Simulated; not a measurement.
# The cost of calculations on Zn2Cl5

Zn2Cl5 has 7 atoms, and is taken here with a charge of −1 and with spin multiplicity 1. A run at the RPA@PBE/def2-TZVPD level (332 basis functions) took 10 s, on 4 threads of an Intel Xeon Platinum 8581C (Emerald Rapids), building on an earlier run.

Neighbour distances: Zn–Cl 2.19 to 2.52 Å. Single points, computed with an electronic-structure code. Settings: no search from other starts. Hardware for each run: 4 threads of an Intel Xeon Platinum 8581C (Emerald Rapids).

| Method | Basis | Energy (hartree) | Correlation energy (hartree) | HOMO–LUMO gap (eV) | Wall time | Notes |
| --- | --- | --- | --- | --- | --- | --- |
| PBE-D4 | def2-TZVPD (332 functions) | −5858.82619 | – | 4.29 | 5.5 s | started from an earlier run; also forces |
| r²SCAN-D4 | def2-TZVPD (332 functions) | −5860.12840 | – | 4.96 | 8.0 s | started from an earlier run |
| HF | STO-3G (81 functions) | −5787.64669 | – | 7.51 | 1.2 s |  |
| HSE06-D4 | def2-TZVPD (332 functions) | −5859.01252 | – | 5.73 | 12 s | started from an earlier run |
| PBE0-D4 | def2-TZVPD (332 functions) | −5859.05432 | – | 6.48 | 14 s | started from an earlier run |
| ωB97M-V | def2-TZVPD (332 functions) | −5860.00388 | – | 9.81 | 25 s | started from an earlier run |
| MP2 | def2-TZVPD (332 functions) | −5855.38482 | −1.77545 | – | 11 s | 43 frozen orbitals; started from an earlier run |
| RPA@PBE | def2-TZVPD (332 functions) | −5856.05226 | −2.58499 | – | 10 s | 43 frozen orbitals; started from an earlier run |

No ratio to PBE-D4/def2-TZVPD is drawn for the higher levels, since the runs differ in settings. The highest filled level lies above zero in at least one run, where the extra charge is then held only by the finite basis.

The RPA@PBE/def2-TZVPD run was launched with `dft run in.yaml --threads 4 --pin off --events-out ev --progress --plain --max-ram 4787MiB`.

Times are wall-clock times, each measured once on a host shared with other jobs, which makes it rough. The program was a development build of December 2026, and later builds may differ in speed. Results belong to these settings; their convergence is not shown here.
